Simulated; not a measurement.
# C2F3N at 2 levels of theory: results, times and hardware

C2F3N (SMILES [C-]#[N+]C(F)(F)F) has 6 atoms, and is taken here as neutral and with spin multiplicity 3, which need not be its ground state. A run at the B97/aug-cc-pVDZ level (138 basis functions) finished in 2.5 min, on 4 threads of an Arm Neoverse V1. Every run below took under five minutes.

Neighbour distances: C–F 1.32 Å, C–N 1.17 to 1.40 Å. Single points with forces, run with an electronic-structure code. Settings: unrestricted. Each one ran with 4 threads of an Arm Neoverse V1.

| Method | Basis | Energy (hartree) | Dipole (D) | Wall time |
| --- | --- | --- | --- | --- |
| HF | cc-pVTZ-DK (180 functions) | −428.77037 | 1.68 | 63 s |
| B97 | aug-cc-pVDZ (138 functions) | −430.14099 | 1.14 | 2.5 min |

No cost ratio is given, since the runs differ in settings.

The B97/aug-cc-pVDZ run was launched with `dft run in.yaml --threads 4 --pin off --events-out ev --progress --plain --max-ram 10444MiB`.

Times are wall-clock times, each measured once on a shared host, where other jobs can slow it. The program was a development build of December 2026, and later builds may differ in speed. Unless noted, its times include a search for a lower state from other starts. Results belong to these settings; their convergence is not shown here.
